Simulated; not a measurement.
# InSiH5O2: results and run times by method

InSiH5O2 has 9 atoms, and is taken here as neutral and with spin multiplicity 1. A run at the r²SCAN-D4/def2-SVP level (97 basis functions) finished in 5.4 s, on 1 thread of an Intel Xeon at 2.5 GHz (Skylake/Cascade Lake). Every run below took under ten seconds.

Neighbour distances include: In–Si 3.09 Å, In–O 2.25 to 2.59 Å, Si–O 1.56 to 1.71 Å, Si–H 1.47 Å. No bond of normal length joins InSiH3O2, H and H, which come within 0.80 Å. Single points, computed with an electronic-structure code. Hardware for each run: 1 thread of an Intel Xeon at 2.5 GHz (Skylake/Cascade Lake).

| Method | Basis | Energy (hartree) | HOMO–LUMO gap (eV) | Wall time | Notes |
| --- | --- | --- | --- | --- | --- |
| r²SCAN-D4 | def2-SVP (97 functions) | −632.92542 | 4.35 | 5.4 s | no search from other starts; core potential |
| HF | STO-3G (51 functions) | −6119.03053 | – | 2.1 s |  |

No ratio is drawn from the two times, since the runs differ in settings.

The r²SCAN-D4/def2-SVP run was launched with `dft run input.yaml --threads 1 --pin off --max-ram 2610MiB --events-out events.jsonl --progress --plain --runs-dir runs`.

Times are wall-clock times, each measured once on a host shared with other jobs, which makes it rough. The program was a development build of December 2026, and later builds may differ in speed. Unless noted, its times include a search for a lower state from other starts. The results hold for the settings shown, and need not be converged.
